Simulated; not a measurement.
# Cs2YbCl4: results and run times by method

The system is a crystal of composition Cs2YbCl4. A relaxation of cell and atoms at the r²SCAN level (7 atoms, 6×6×6 k mesh) finished in 47 s, on 8 threads of an Arm Neoverse N1. Every run below took under a minute.

Starting cell: 7 atoms, space group I4/mmm, edges of 9.541 Å, angles of 147°, 147° and 47.4°, 36.69 Å³ per atom. Relaxations of cell and atoms, computed with an electronic-structure code. Settings: no spin polarisation.

| Method | Basis | k mesh | Relaxed volume (Å³/atom) | Gap (eV) | Wall time | Hardware | Notes |
| --- | --- | --- | --- | --- | --- | --- | --- |
| PBE+U | PAW, 420 eV | 6×6×6 | 37.48 | 2.97 | 18 s | 8 threads, Arm Neoverse V2 | U = 6 eV on Yb; also fields on a grid |
| PBEsol | PAW, 420 eV | 8×8×8 | 34.37 | 0.57 | 19 s | 8 threads, Intel Xeon 6975P-C (Granite Rapids) |  |
| r²SCAN | PAW, 500 eV | 6×6×6 | 35.76 | 0.75 | 47 s | 8 threads, Arm Neoverse N1 |  |

No ratio to PBE+U is drawn for r²SCAN, since the runs differ in hardware and settings.

The r²SCAN run was launched with `dft run input.yaml --threads 8 --pin off --max-ram 16384MiB --backend cpu --events-out ev --progress --plain --runs-dir out`.

Each time is the wall time of a single run on a host shared with other jobs, which makes it rough. The times of the program are those of a development build of December 2026. Gaps are read on the k mesh, which can miss the band edges. Results belong to these settings; their convergence is not shown here.
